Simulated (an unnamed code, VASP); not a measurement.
# What HSE06 cost for Mg13Cd3O16

The system is a periodic cell of composition Mg13Cd3O16. A run at the HSE06 level (64 atoms, 1×1×1 k mesh) took 5.3 min in VASP, on one NVIDIA H100 GPU and 1 MPI rank on an AMD EPYC 7R13 (Zen 3).

Cell: 64 atoms, space group P1, edges of 8.663 Å, angles of 90°, 10.16 Å³ per atom. Single point with forces and stress, run with VASP 6.6.1. Settings: plane waves to 520 eV with PAW (Cd, Mg, O); a 1×1×1 k mesh; no spin polarisation. HSE06 (PRECFOCK = Fast) took 5.3 min on one NVIDIA H100 GPU and 1 MPI rank on an AMD EPYC 7R13 (Zen 3). Result: gap 3.64 eV, pressure −0.8 GPa, largest force 0.152 eV/Å.

The time of HSE06 includes a first step with PBE, which took 64 s. A busy host probably lengthened the run of HSE06.

Starting cell: 64 atoms, space group P1, edges of 8.610 Å, angles of 90°, 9.97 Å³ per atom. Relaxation of the atoms and part of the cell, computed with the unnamed code. Further output: populations. Settings: plane waves to 420 eV with PAW; a 1×1×1 shifted k mesh; no spin polarisation; symmetry off; PBEsol. Result: relaxed volume 10.16 Å³/atom, gap 3.14 eV.

Each step of the HSE06 run was launched with `mpirun -np 1 vasp_gam > vasp.out`.

Each time is the wall time of a single run on a shared host, where other jobs can slow it. Other jobs may have used the GPU too. The unnamed code was a development build of December 2026. Gaps are read on the k mesh, which can miss the band edges. The 1×1×1 mesh is coarse, and a denser one would cost more. The results hold for the settings shown, and need not be converged.
